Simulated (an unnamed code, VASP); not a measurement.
MgTaOs2 at 2 levels of theory: results, times and hardware

The system is a crystal of composition MgTaOs2. A relaxation of cell and atoms at the r²SCAN level (4 atoms, 12×12×12 k mesh) took 52 s in the unnamed code, on 1 thread of an Intel Xeon Platinum 8488C (Sapphire Rapids).

Starting cell: 4 atoms, space group Fm-3m, edges of 4.450 Å, angles of 60°, 15.58 Å³ per atom. Relaxation of cell and atoms, computed with the unnamed code. Settings: plane waves to 500 eV with PAW; a 12×12×12 k mesh; no spin polarisation. r²SCAN took 52 s on 1 thread of an Intel Xeon Platinum 8488C (Sapphire Rapids). Result: relaxed volume 15.30 Å³/atom, no gap.

The cell is the same as at the start above. Single point, run with VASP 6.6.1. Settings: plane waves to 600 eV with PAW (Mg, Os, Ta_pv); a 6×6×6 k mesh; no spin polarisation. PBE result: no gap, pressure −0.1 GPa.

A busy host probably lengthened the run of PBE.

The r²SCAN run was launched with:
    dft run input.yaml --threads 1 --pin off --max-ram 2560MiB --backend cpu --events-out ev --progress --plain --runs-dir out

Each time is the wall time of a single run on a host shared with other jobs, which makes it rough. The unnamed code was a development build of December 2026, and later builds may differ in speed. The results hold for the settings shown, and need not be converged.
